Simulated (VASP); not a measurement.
BSiN2: results and run times by method

The system is a crystal of composition BSiN2. A run at the r²SCAN level (8 atoms, 8×8×8 k mesh) needed 16 min in VASP, with 1 MPI rank on an Intel Xeon Platinum 8375C (Ice Lake).

Cell: 8 atoms, space group C2/c, edges of 4.474, 4.474 and 4.199 Å, angles of 109.7°, 109.7° and 96.3°, 9.01 Å³ per atom. Single points with forces and stress, run with VASP 6.6.1. Settings: an 8×8×8 k mesh; no spin polarisation.

Method  Basis                   Gap (eV)  Pressure (GPa)  Largest force (eV/Å)  Wall time  Hardware
PBE     PAW (B, N, Si), 600 eV  none      −0.1            0.019                 2.7 min    1 MPI rank, Intel Xeon
r²SCAN  PAW (B, N, Si), 660 eV  none      −4.2            0.283                 16 min     1 MPI rank, Intel Xeon Platinum 8375C (Ice Lake)

No ratio is drawn from the two times, since the runs differ in hardware and settings. The time of r²SCAN includes a first step with PBE, which took 4.6 min.

Each step of the r²SCAN run was launched with:
    mpirun -np 1 vasp_std > vasp.out

Each time is the wall time of a single run on a shared host, where other jobs can slow it. The results hold for the settings shown, and need not be converged.
